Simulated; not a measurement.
# What r²SCAN and CCSD(T) cost for C2H3Sb

C2H3Sb (SMILES C[C]#[Sb]) has 6 atoms, and is taken here as neutral and with spin multiplicity 1. A run at the CCSD(T)/def2-TZVPP level (154 basis functions) took 21 s, on 1 thread of an Intel Xeon 6975P-C (Granite Rapids).

Neighbour distances: C–Sb 1.87 Å, C–C 1.45 Å, C–H 1.11 Å. Single points, computed with an electronic-structure code. Settings: core potential. Each one ran with 1 thread of an Intel Xeon 6975P-C (Granite Rapids).
- PBE0 (def2-TZVPD, 157 functions; also forces): 2.8 s; energy −318.12936 hartree, HOMO–LUMO gap 4.80 eV, dipole 0.74 D
- CCSD(T) (def2-TZVPP, 154 functions; 6 frozen orbitals): 21 s; energy −317.40218 hartree, correlation energy −0.72230 hartree

No cost ratio is given, since the runs differ in settings.

Another geometry was used too. Neighbour distances: C–Sb 1.87 Å, C–C 1.45 Å, C–H 1.09 Å. Single point, computed with an electronic-structure code. Settings: def2-SVP (69 functions); no search from other starts; core potential. r²SCAN-D4 took 0.74 s on 1 thread of an Intel Xeon 6975P-C (Granite Rapids). Result: energy −318.17441 hartree, HOMO–LUMO gap 3.57 eV.

The CCSD(T)/def2-TZVPP run was launched with `dft run input.yaml --threads 1 --pin off --max-ram 2610MiB --events-out events.jsonl --progress --plain --runs-dir runs`.

Each time is the wall time of a single run on a shared host, where other jobs can slow it. The program was a development build of December 2026, and later builds may differ in speed. Unless noted, its times include a search for a lower state from other starts. The results hold for the settings shown, and need not be converged.
